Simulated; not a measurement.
What LDA and r²SCAN cost for ThCoSi3

The system is a crystal of composition ThCoSi3. A relaxation at fixed volume at the r²SCAN-D4 level (5 atoms, 8×8×8 k mesh) took 40 s, on 8 threads of an Arm Neoverse V1, building on an earlier run. Every run below took under a minute.

Starting cell: 5 atoms, space group I4mm, edges of 5.579 Å, angles of 136.1°, 136.1° and 63.9°, 16.51 Å³ per atom. Relaxations at fixed volume, computed with an electronic-structure code. Further output: populations. Settings: an 8×8×8 k mesh; spin-polarised; started from an earlier run. Hardware for each run: 8 threads of an Arm Neoverse V1.

Method     Basis        Gap (eV)  Wall time
LDA        PAW, 420 eV  none      22 s
RPBE       PAW, 420 eV  none      22 s
r²SCAN-D4  PAW, 500 eV  none      40 s

No ratio to LDA is drawn for r²SCAN-D4, since the runs differ in settings.

The r²SCAN-D4 run was launched with:
    dft run input.yaml --threads 8 --pin off --max-ram 12288MiB --backend cpu --events-out ev --progress --plain --runs-dir out

Each time is the wall time of a single run on a shared host, where other jobs can slow it. The program was a development build of December 2026, and later builds may differ in speed. With spin, its times can include a search for a lower state. Some runs may not have reached the lowest state. Results belong to these settings; their convergence is not shown here.
